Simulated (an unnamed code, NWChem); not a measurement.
# The cost of calculations on CH3FGeS

CH3FGeS (SMILES F[CH]1[S][GeH2]1) has 7 atoms, and is taken here as neutral and with spin multiplicity 1. A run at the CCSD(T)/def2-TZVPP level (194 basis functions) took 1.7 min in the unnamed code, on 2 threads of an Arm Neoverse V2.

Neighbour distances include: Ge–S 2.20 Å, Ge–C 1.94 Å, C–S 1.82 Å, C–F 1.36 Å. Single points, computed with the unnamed code. Each one ran with 2 threads of an Arm Neoverse V2.

| Method | Basis | Energy (hartree) | Correlation energy (hartree) | HOMO–LUMO gap (eV) | Dipole (D) | Wall time | Notes |
| --- | --- | --- | --- | --- | --- | --- | --- |
| LDA | def2-TZVPP (194 functions) | −2609.47092 | – | 4.33 | – | 1.3 s |  |
| revPBE-D4 | def2-TZVPP (194 functions) | −2614.73599 | – | 4.48 | – | 2.1 s |  |
| B97M-V | def2-TZVPP (194 functions) | −2614.47111 | – | 4.98 | – | 10 s |  |
| r²SCAN-D4 | def2-TZVPP (194 functions) | −2614.89638 | – | 4.90 | 2.34 | 5.5 s | also forces |
| HSE06-D4 | def2-TZVPP (194 functions) | −2614.44373 | – | 5.68 | – | 3.6 s |  |
| PBE0-D4 | def2-TZVPP (194 functions) | −2614.45694 | – | 6.45 | – | 3.6 s |  |
| r²SCANh-D4 | def2-TZVPP (194 functions) | −2614.87821 | – | 5.63 | – | 6.5 s |  |
| PBE-QIDH | def2-TZVPP (194 functions) | −2614.01812 | – | – | – | 6.5 s | 16 frozen orbitals |
| MP2 | def2-QZVPP (363 functions) | −2613.20018 | −1.15689 | – | – | 21 s | 16 frozen orbitals |
| RPA@PBE | def2-TZVPP (194 functions) | −2613.24349 | −1.32726 | – | – | 4.9 s | 16 frozen orbitals |
| CCSD(T) | def2-TZVPP (194 functions) | −2612.88589 | −0.90193 | – | – | 1.7 min | 16 frozen orbitals |

On like hardware and at like settings, PBE-QIDH/def2-TZVPP took about 5.0 times as long as LDA/def2-TZVPP, RPA@PBE/def2-TZVPP about 3.8 times and CCSD(T)/def2-TZVPP about 77 times. No ratio to LDA/def2-TZVPP is drawn for r²SCAN-D4/def2-TZVPP or MP2/def2-QZVPP, since the runs differ in settings.

Neighbour distances include: Ge–S 2.20 Å, Ge–C 1.94 Å, C–S 1.82 Å, C–F 1.36 Å. Single points, computed with NWChem 7.3.0.

| Method | Basis | Energy (hartree) | Correlation energy (hartree) | HOMO–LUMO gap (eV) | Dipole (D) | Notes |
| --- | --- | --- | --- | --- | --- | --- |
| r²SCAN | def2-SVP (93 functions) | −2614.32682 | – | 4.99 | 2.42 | also forces |
| HF | def2-SVP (93 functions) | −2611.40653 | – | 12.46 | 3.18 | also forces |
| PBE0 | def2-SVP (93 functions) | −2613.88204 | – | – | 2.52 | also forces |
| CCSD(T) | 6-311G** (124 functions) | −2612.68127 | −0.77527 | – | – | 16 frozen orbitals |

The CCSD(T)/def2-TZVPP run was launched with `dft run in.yaml --threads 2 --pin off --events-out ev --progress --plain --max-ram 4352MiB`.

Each time is the wall time of a single run on a shared host, where other jobs can slow it. The unnamed code was a development build of December 2026, and later builds may differ in speed. Unless noted, its times include a search for a lower state from other starts. Results belong to these settings; their convergence is not shown here.
